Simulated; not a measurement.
# C7H19NV at 8 levels of theory: results, times and hardware

C7H19NV has 28 atoms, and is taken here as neutral and with spin multiplicity 2. A run at the RPA@PBE/def2-SVP level (238 basis functions) took 23 s, on 6 threads of an Intel Xeon at 2.5 GHz, building on an earlier run. Every run below took under ten minutes.

Neighbour distances include: V–N 1.82 Å, V–C 2.03 to 2.84 Å, C–N 1.46 Å, C–C 1.53 Å. Single points, run with an electronic-structure code. Settings: unrestricted; no search from other starts. Each one ran with 6 threads of an Intel Xeon at 2.5 GHz.

| Method | Basis | Energy (hartree) | Correlation energy (hartree) | Wall time | Notes |
| --- | --- | --- | --- | --- | --- |
| PBE-D4 | def2-SVP (238 functions) | −1275.89820 | – | 12 s | started from an earlier run |
| r²SCAN-D4 | def2-TZVP (407 functions) | −1276.82215 | – | 39 s | started from an earlier run |
| HF | 6-31G (137 functions) | −1273.15612 | – | 9.0 s |  |
| B3LYP-D4 | 6-31G (137 functions) | −1276.82924 | – | 14 s |  |
| PBE0-D4 | def2-SVP (238 functions) | −1275.94893 | – | 27 s | started from an earlier run |
| PBE-QIDH | def2-TZVP (407 functions) | −1276.19685 | – | 5.0 min | 13 frozen orbitals; started from an earlier run; also forces |
| MP2 | def2-SVP (238 functions) | −1274.54888 | −1.54648 | 27 s | 13 frozen orbitals; started from an earlier run |
| RPA@PBE | def2-SVP (238 functions) | −1275.46461 | −2.58889 | 23 s | 13 frozen orbitals; started from an earlier run |

With matching settings and hardware, B3LYP-D4/6-31G took about 1.6 times as long as HF/6-31G. No ratio to HF/6-31G is drawn for the other higher levels, since the runs differ in settings. ⟨S²⟩ of the unrestricted determinant reaches 1.00, against 0.75 for a pure spin state.

The RPA@PBE/def2-SVP run was launched with `dft run in.yaml --threads 6 --pin off --events-out ev --progress --plain --max-ram 7833MiB`.

Each time is the wall time of a single run on a host shared with other jobs, which makes it rough. The times of the program are those of a development build of December 2026. Results belong to these settings; their convergence is not shown here.
